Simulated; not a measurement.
# The cost of calculations on La8GaAl7O24

The system is a periodic cell of composition La8GaAl7O24. A run at the r²SCAN level (40 atoms, 3×3×3 k mesh) needed 92 s, on 1 thread of an Arm Neoverse V1. Every run below took under five minutes.

Cell: 40 atoms, space group Pm-3m, edges of 7.652 Å, angles of 90°, 11.20 Å³ per atom. Single points with forces, stress, populations and field gradients, computed with an electronic-structure code. Settings: a 3×3×3 k mesh; no spin polarisation. Each one ran with 1 thread of an Arm Neoverse V1.

| Method | Basis | Gap (eV) | Pressure (GPa) | Largest force (eV/Å) | Wall time | Notes |
| --- | --- | --- | --- | --- | --- | --- |
| PBE | PAW, 420 eV | 3.47 | −0.2 | 0.099 | 43 s |  |
| r²SCAN | PAW, 500 eV | 3.94 | −4.4 | 0.140 | 92 s | also fields on a grid |

No ratio is drawn from the two times, since the runs differ in settings.

The r²SCAN run was launched with `dft run input.yaml --threads 1 --pin off --max-ram 2560MiB --backend cpu --events-out ev --progress --plain --runs-dir out`.

Times are wall-clock times, each measured once on a shared host, where other jobs can slow it. The program was a development build of December 2026, and later builds may differ in speed. Gaps are read on the k mesh, which can miss the band edges. The results hold for the settings shown, and need not be converged.
